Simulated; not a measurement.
# B2SiH6O at 11 levels of theory: results, times and hardware

B2SiH6O (SMILES B[SiH](B)O) has 10 atoms, and is taken here as neutral and with spin multiplicity 1. A run at the CCSD(T)/def2-TZVPP level (219 basis functions) took 71 s, on 2 threads of an Intel Xeon Platinum 8259CL (Cascade Lake). Every run below took under five minutes.

Neighbour distances include: Si–O 1.66 Å, B–Si 2.00 Å, Si–H 1.51 Å, O–H 0.96 Å. Single points, run with an electronic-structure code. Hardware for each run: 2 threads of an Intel Xeon Platinum 8259CL (Cascade Lake).

| Method | Basis | Energy (hartree) | Correlation energy (hartree) | HOMO–LUMO gap (eV) | Dipole (D) | Wall time | Notes |
| --- | --- | --- | --- | --- | --- | --- | --- |
| LDA | def2-TZVPP (219 functions) | −415.71451 | – | 2.65 | – | 2.9 s |  |
| revPBE-D4 | def2-TZVPP (219 functions) | −417.95940 | – | 2.87 | – | 4.6 s |  |
| B97M-V | def2-TZVPP (219 functions) | −417.97056 | – | 3.32 | – | 17 s |  |
| r²SCAN-D4 | def2-TZVPP (219 functions) | −417.94142 | – | 3.35 | 1.17 | 9.0 s | also forces |
| BHLYP-D4 | def2-TZVPP (219 functions) | −417.99467 | – | 7.14 | – | 6.0 s |  |
| HSE06-D4 | def2-TZVPP (219 functions) | −417.75152 | – | 4.19 | – | 6.0 s |  |
| PBE0-D4 | def2-TZVPP (219 functions) | −417.76633 | – | 4.97 | – | 5.5 s |  |
| B2PLYP | def2-TZVPP (219 functions) | −417.81698 | – | – | – | 12 s | 8 frozen orbitals |
| MP2 | def2-QZVPP (421 functions) | −417.31081 | −0.60077 | – | – | 31 s | 8 frozen orbitals |
| RPA@PBE | def2-TZVPP (219 functions) | −417.64750 | −1.00320 | – | – | 12 s | 8 frozen orbitals |
| CCSD(T) | def2-TZVPP (219 functions) | −417.32564 | −0.63093 | – | – | 71 s | 8 frozen orbitals |

At the same numerical settings on the same kind of machine, B2PLYP/def2-TZVPP took about 4.0 times as long as LDA/def2-TZVPP, RPA@PBE/def2-TZVPP about 4.0 times and CCSD(T)/def2-TZVPP about 25 times. No ratio to LDA/def2-TZVPP is drawn for r²SCAN-D4/def2-TZVPP or MP2/def2-QZVPP, since the runs differ in settings.

The CCSD(T)/def2-TZVPP run was launched with `dft run in.yaml --threads 2 --pin off --events-out ev --progress --plain --max-ram 4352MiB`.

Each time is the wall time of a single run on a shared host, where other jobs can slow it. The program was a development build of December 2026, and later builds may differ in speed. Unless noted, its times include a search for a lower state from other starts. The results hold for the settings shown, and need not be converged.
